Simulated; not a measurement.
How long does r²SCAN take for CH3BClISi?

CH3BClISi has 8 atoms, and is taken here as neutral and with spin multiplicity 1. A run at the r²SCAN-D4/def2-SVP level (105 basis functions) took 3.9 s, on 2 threads of an Arm Neoverse N1. Every run below took under ten seconds.

Neighbour distances include: B–I 2.15 Å, Si–C 1.79 Å, B–C 1.49 Å, Cl–H 1.29 Å. No bond of normal length joins CH2BISi and HCl, which come within 2.49 Å. Single points, computed with an electronic-structure code. Each run used 2 threads of an Arm Neoverse N1.

Method     Basis                     Energy (hartree)  Wall time  Notes
r²SCAN-D4  def2-SVP (105 functions)  −1111.84322       3.9 s      no search from other starts; core potential
HF         STO-3G (58 functions)     −7654.31961       0.87 s

No ratio is drawn from the two times, since the runs differ in settings.

The r²SCAN-D4/def2-SVP run was launched with:
    dft run input.yaml --threads 2 --pin off --max-ram 4350MiB --events-out events.jsonl --progress --plain --runs-dir runs

Each time is the wall time of a single run on a shared host, where other jobs can slow it. The times of the program are those of a development build of December 2026. Unless noted, its times include a search for a lower state from other starts. Results belong to these settings; their convergence is not shown here.
